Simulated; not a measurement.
# How long does CCSD(T) take for C3H9FS3Sn?

C3H9FS3Sn (SMILES C[S][Sn]([F])([S]C)[S]C) has 17 atoms, and is taken here as neutral and with spin multiplicity 1. A run at the CCSD(T)/def2-TZVPP level (426 basis functions) took 38 s, on one NVIDIA H100 GPU and 4 threads of an AMD EPYC 7R13 (Zen 3). Every run below took under a minute.

Neighbour distances: Sn–S 2.37 to 2.38 Å, Sn–F 1.93 Å, C–S 1.82 Å, C–H 1.09 Å. Single points, computed with an electronic-structure code. Settings: core potential. Each one ran with one NVIDIA H100 GPU and 4 threads of an AMD EPYC 7R13 (Zen 3).

| Method | Basis | Energy (hartree) | Correlation energy (hartree) | HOMO–LUMO gap (eV) | Dipole (D) | Wall time | Notes |
| --- | --- | --- | --- | --- | --- | --- | --- |
| LDA | def2-TZVPP (426 functions) | −1622.49014 | – | 3.23 | – | 3.1 s |  |
| BLYP-D4 | def2-TZVPP (426 functions) | −1628.60205 | – | 3.33 | – | 6.0 s |  |
| B97M-V | def2-TZVPP (426 functions) | −1628.37291 | – | 4.05 | – | 7.5 s |  |
| r²SCAN-D4 | def2-TZVPP (426 functions) | −1628.59853 | – | 3.87 | 2.68 | 6.0 s | also forces |
| BHLYP-D4 | def2-TZVPP (426 functions) | −1628.53535 | – | 7.58 | – | 6.5 s |  |
| HSE06-D4 | def2-TZVPP (426 functions) | −1628.03462 | – | 4.75 | – | 8.5 s |  |
| PBE0-D4 | def2-TZVPP (426 functions) | −1628.07049 | – | 5.52 | – | 6.0 s |  |
| PBE-QIDH | def2-TZVPP (426 functions) | −1627.57439 | – | – | – | 4.6 s | 23 frozen orbitals |
| MP2 | def2-QZVPP (790 functions) | −1626.46300 | −1.95014 | – | – | 11 s | 23 frozen orbitals |
| RPA@PBE | def2-TZVPP (426 functions) | −1626.95411 | −2.59894 | – | – | 8.5 s | 23 frozen orbitals |
| CCSD(T) | def2-TZVPP (426 functions) | −1626.23125 | −1.76508 | – | – | 38 s | 23 frozen orbitals |

No ratio to LDA/def2-TZVPP is drawn for the higher levels, because of different settings or a GPU on a shared host.

The CCSD(T)/def2-TZVPP run was launched with `dft run in.yaml --threads 4 --pin off --events-out ev --progress --plain --max-ram 66560MiB --backend cuda --devices 0, --max-vram 37GiB`.

Each time is the wall time of a single run on a shared host, where other jobs can slow it. Other jobs may have used the GPU too. The program was a development build of December 2026, and later builds may differ in speed. Unless noted, its times include a search for a lower state from other starts. Results belong to these settings; their convergence is not shown here.
